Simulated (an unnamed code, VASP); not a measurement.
# The cost of calculations on ScAl19

The system is a slab of composition ScAl19. A relaxation of the atoms at the r²SCAN+rVV10 level (20 atoms, 6×6×1 k mesh) took 4.0 min in the unnamed code, on 4 threads of an Intel Xeon at 2.5 GHz (Skylake/Cascade Lake).

Starting cell: 20 atoms, edges of 5.637, 5.637 and 21.206 Å, angles of 90°, 90° and 120°. Relaxation of the atoms, run with the unnamed code. Settings: plane waves to 500 eV with PAW (an earlier set); a 6×6×1 k mesh; no spin polarisation. r²SCAN+rVV10 took 4.0 min on 4 threads of an Intel Xeon at 2.5 GHz (Skylake/Cascade Lake). Result: no gap.

Another structure of this composition, at the start: 20 atoms, edges of 5.715, 5.715 and 21.332 Å, angles of 90°, 90° and 120°. Relaxation of the atoms, computed with VASP 6.6.1. Settings: plane waves to 450 eV with PAW (Al, Sc_sv); a 6×6×1 k mesh; no spin polarisation; PBE, with 1 MPI rank on an Intel Xeon. Result: no gap.

The r²SCAN+rVV10 run was launched with `dft run input.yaml --threads 4 --pin off --max-ram 12288MiB --backend cpu --events-out ev --progress --plain --runs-dir out`.

Times are wall-clock times, each measured once on a host shared with other jobs, which makes it rough. The times of the unnamed code are those of a development build of December 2026. Results belong to these settings; their convergence is not shown here.
